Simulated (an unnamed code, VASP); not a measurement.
Si3N4 at 4 levels of theory: results, times and hardware

The system is a crystal of composition Si3N4. A run at the HSE06 level (14 atoms, 3×3×6 k mesh) took 50 s in the unnamed code, on one NVIDIA H100 GPU and 2 threads of an AMD EPYC 7R13 (Zen 3).

Cell: 14 atoms, space group P6_3/m, edges of 7.606, 7.606 and 2.906 Å, angles of 90°, 90° and 120°, 10.40 Å³ per atom. Single points with forces, stress and bands on a path, computed with the unnamed code. Settings: no spin polarisation. Hardware for each run: one NVIDIA H100 GPU and 2 threads of an AMD EPYC 7R13 (Zen 3).

Method  Basis        k mesh  Gap (eV)  Pressure (GPa)  Largest force (eV/Å)  Wall time  Notes
PBE     PAW, 420 eV  6×6×8   4.35      5.7             0.045                 15 s
r²SCAN  PAW, 500 eV  6×6×8   5.01      0.0             0.000                 15 s
HSE06   PAW, 420 eV  3×3×6   5.77      −0.7            0.026                 50 s       also fields on a grid
PBE0    PAW, 420 eV  3×3×6   6.54      −0.8            0.026                 97 s       also fields on a grid

No ratio to PBE is drawn for r²SCAN, HSE06 or PBE0, since the runs differ in settings.

Starting cell: 14 atoms, space group P6_3/m, edges of 7.604, 7.604 and 2.906 Å, angles of 90°, 90° and 120°, 10.40 Å³ per atom. Relaxations of cell and atoms, computed with VASP 6.6.1. Settings: plane waves to 600 eV with PAW (N, Si); a 3×3×7 k mesh; no spin polarisation. Each run used 1 MPI rank on an Intel Xeon.

Method  Relaxed volume (Å³/atom)  Gap (eV)
PBE     10.61                     4.26
r²SCAN  10.40                     4.99

The cell relaxes to 10.40 Å³ per atom with r²SCAN, against 10.61 with PBE.

Each step of the r²SCAN (VASP) run was launched with:
    mpirun -np 1 vasp_std > vasp.out

Times are wall-clock times, each measured once on a host shared with other jobs, which makes it rough. Other jobs may have used the GPU too. The unnamed code was a development build of December 2026, and later builds may differ in speed. Gaps are read on the k mesh, which can miss the band edges. Results belong to these settings; their convergence is not shown here.
